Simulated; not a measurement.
# The cost of calculations on ZrH2S2Cl2

ZrH2S2Cl2 (SMILES [SH][Zr]([SH])([Cl])[Cl]) has 7 atoms, and is taken here as neutral and with spin multiplicity 3, which need not be its ground state. A run at the CCSD(T)/def2-SVP level (113 basis functions) took 71 s, on 2 threads of an Arm Neoverse V1.

Neighbour distances: Zr–Cl 2.35 Å, Zr–S 2.59 Å, S–H 1.36 Å. Single points, computed with an electronic-structure code. Settings: unrestricted; core potential. Each run used 2 threads of an Arm Neoverse V1.

| Method | Basis | Energy (hartree) | Correlation energy (hartree) | Wall time | Notes |
| --- | --- | --- | --- | --- | --- |
| MP2 | def2-TZVPP (252 functions) | −1763.05570 | −1.04928 | 36 s | 20 frozen orbitals |
| CCSD(T) | def2-SVP (113 functions) | −1762.22753 | −0.82083 | 71 s | 20 frozen orbitals |

No ratio is drawn from the two times, since the runs differ in settings.

Another geometry was used too. Neighbour distances: Zr–Cl 2.33 to 2.34 Å, Zr–S 2.41 to 2.42 Å, S–H 1.36 Å. Single point, run with an electronic-structure code. Settings: def2-TZVPD (242 functions); unrestricted; core potential. PBE0 took 2.2 min on 2 threads of an Arm Neoverse V1. Result: energy −1764.62511 hartree.

Another geometry was used too. Neighbour distances: Zr–Cl 2.27 to 2.28 Å, Zr–S 2.57 to 2.60 Å, S–H 1.34 Å. Single point, computed with an electronic-structure code. Settings: def2-SVP (113 functions); unrestricted; no search from other starts; core potential. r²SCAN-D4 took 8.1 s on 2 threads of an Arm Neoverse V1. Result: energy −1764.57987 hartree.

The CCSD(T)/def2-SVP run was launched with `dft run input.yaml --threads 2 --pin off --max-ram 5220MiB --events-out events.jsonl --progress --plain --runs-dir runs`.

Times are wall-clock times, each measured once on a host shared with other jobs, which makes it rough. The program was a development build of December 2026, and later builds may differ in speed. Unless noted, its times include a search for a lower state from other starts. The results hold for the settings shown, and need not be converged.
